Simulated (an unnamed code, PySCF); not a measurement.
# Timings for C6H9ClO: r²SCAN, CCSD(T) and more

C6H9ClO (SMILES CC1CC(C(=O)Cl)C1) has 17 atoms, and is taken here as neutral and with spin multiplicity 1. A run at the CCSD(T)/def2-SVP level (161 basis functions) took 62 s in the unnamed code, on 4 threads of an Arm Neoverse V1.

Neighbour distances: C–Cl 1.83 Å, C–O 1.19 Å, C–C 1.49 to 1.56 Å, C–H 1.10 Å. Single points, run with the unnamed code. Each one ran with 4 threads of an Arm Neoverse V1.

| Method | Basis | Energy (hartree) | Correlation energy (hartree) | Wall time | Notes |
| --- | --- | --- | --- | --- | --- |
| MP2 | def2-TZVPP (385 functions) | −768.34472 | −1.42547 | 14 s | 12 frozen orbitals |
| CCSD(T) | def2-SVP (161 functions) | −767.67420 | −1.25697 | 62 s | 12 frozen orbitals |

No ratio is drawn from the two times, since the runs differ in settings.

Another geometry was used too. Neighbour distances: C–Cl 1.78 Å, C–O 1.18 Å, C–C 1.48 to 1.55 Å, C–H 1.09 Å. NMR calculation with field gradients, run with PySCF 2.14.0 (with in-house routines). Settings: pcSseg-1 (188 functions); density fitting; PBE0. Result: mean C shielding 129.1 ppm, mean H shielding 29.75 ppm, HOMO–LUMO gap 7.46 eV.

Neighbour distances: C–Cl 1.78 Å, C–O 1.18 Å, C–C 1.48 to 1.55 Å, C–H 1.09 Å. Single point, computed with the unnamed code. Settings: def2-SVP (161 functions); no search from other starts. r²SCAN-D4 took 2.5 s on 4 threads of an Arm Neoverse V1. Result: energy −768.89027 hartree.

The CCSD(T)/def2-SVP run was launched with `dft run input.yaml --threads 4 --pin off --max-ram 7830MiB --events-out events.jsonl --progress --plain --runs-dir runs`.

Each time is the wall time of a single run on a host shared with other jobs, which makes it rough. The unnamed code was a development build of December 2026, and later builds may differ in speed. Unless noted, its times include a search for a lower state from other starts. The results hold for the settings shown, and need not be converged.
